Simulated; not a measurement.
What HF and r²SCAN cost for Si2SbHBrF

Si2SbHBrF (SMILES F[Si]#[Sb]([SiH])[Br]) has 6 atoms, and is taken here as neutral and with spin multiplicity 1. A run at the r²SCAN-D4/def2-SVP level (113 basis functions) needed 1.3 s, on 2 threads of an Intel Xeon 6975P-C (Granite Rapids).

Neighbour distances: Sb–Br 2.60 Å, Si–Sb 2.57 to 2.58 Å, Si–F 1.67 Å, Si–H 1.51 Å. Single points, computed with an electronic-structure code. Each one ran with 2 threads of an Intel Xeon 6975P-C (Granite Rapids).

Method     Basis                     Energy (hartree)  HOMO–LUMO gap (eV)  Wall time  Notes
r²SCAN-D4  def2-SVP (113 functions)  −3493.26584       1.73                1.3 s      no search from other starts; core potential
HF         STO-3G (69 functions)     −9465.85562       –                   0.48 s

No cost ratio is given, since the runs differ in settings.

The r²SCAN-D4/def2-SVP run was launched with:
    dft run input.yaml --threads 2 --pin off --max-ram 4350MiB --events-out events.jsonl --progress --plain --runs-dir runs

Times are wall-clock times, each measured once on a shared host, where other jobs can slow it. The times of the program are those of a development build of December 2026. Unless noted, its times include a search for a lower state from other starts. The results hold for the settings shown, and need not be converged.
